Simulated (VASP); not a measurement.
# Sc2GaP3: results and run times by method

The system is a crystal of composition Sc2GaP3. A run at the r²SCAN level (6 atoms, 8×8×6 k mesh) finished in 10 min in VASP, with 1 MPI rank on an Intel Xeon.

Cell: 6 atoms, space group P4/mmm, edges of 4.543, 4.543 and 6.156 Å, angles of 90°, 21.17 Å³ per atom. Single points with forces, stress and fields on a grid, computed with VASP 6.6.1. Settings: an 8×8×6 k mesh; no spin polarisation.

| Method | Basis | Gap (eV) | Pressure (GPa) | Largest force (eV/Å) | Wall time | Hardware |
| --- | --- | --- | --- | --- | --- | --- |
| PBE | PAW (Ga_d, P, Sc_sv), 520 eV | none | 0.0 | 0.025 | 4.0 min | 1 MPI rank, Intel Xeon Platinum 8259CL (Cascade Lake) |
| r²SCAN | PAW (Ga_d, P, Sc_sv), 550 eV | none | −0.5 | 0.046 | 10 min | 1 MPI rank, Intel Xeon |

No ratio is drawn from the two times, since the runs differ in hardware and settings. The time of r²SCAN includes a first step with PBE, which took 3.3 min.

Each step of the r²SCAN run was launched with `mpirun -np 1 vasp_std > vasp.out`.

Times are wall-clock times, each measured once on a host shared with other jobs, which makes it rough. The results hold for the settings shown, and need not be converged.
